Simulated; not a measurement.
# Timings for ZrSiN4H12O4: PBE, CCSD(T) and more

ZrSiN4H12O4 has 22 atoms, and is taken here as neutral and with spin multiplicity 1. A run at the CCSD(T)/def2-TZVPP level needed 98 s, on one NVIDIA H100 GPU and 4 threads of an AMD EPYC 7R13 (Zen 3). Every run below took under five minutes.

Neighbour distances include: Zr–O 2.50 Å, Zr–N 2.04 to 2.11 Å, Si–O 1.63 to 1.68 Å, Zr–H 2.47 Å. The geometry comes from a search for a transition state. Single points, computed with an electronic-structure code. Settings: def2-TZVPP; core potential. Each run used one NVIDIA H100 GPU and 4 threads of an AMD EPYC 7R13 (Zen 3).

| Method | Energy (hartree) | Dipole (D) | Wall time | Notes |
| --- | --- | --- | --- | --- |
| PBE-D4 | −863.63146 | 1.60 | 2.3 s | also forces |
| r²SCAN-D4 | −864.07969 | 1.55 | 2.9 s | also forces |
| B3LYP-D4 | −864.41485 | 1.51 | 2.6 s | also forces |
| PBE0-D4 | −863.63741 | 1.51 | 2.6 s | also forces |
| ωB97M-V | −864.06143 | 1.39 | 4.2 s | also forces |
| B2PLYP | −863.77206 | – | 3.5 s |  |
| MP2 | −862.68462 | – | 2.2 s |  |
| CCSD(T) | −862.80881 | – | 98 s |  |

No ratio to PBE-D4 is drawn for the higher levels, because of different settings or a GPU on a shared host.

Times are wall-clock times, each measured once on a shared host, where other jobs can slow it. Other jobs may have used the GPU too. The program was a development build of December 2026, and later builds may differ in speed. Unless noted, its times include a search for a lower state from other starts. The results hold for the settings shown, and need not be converged.
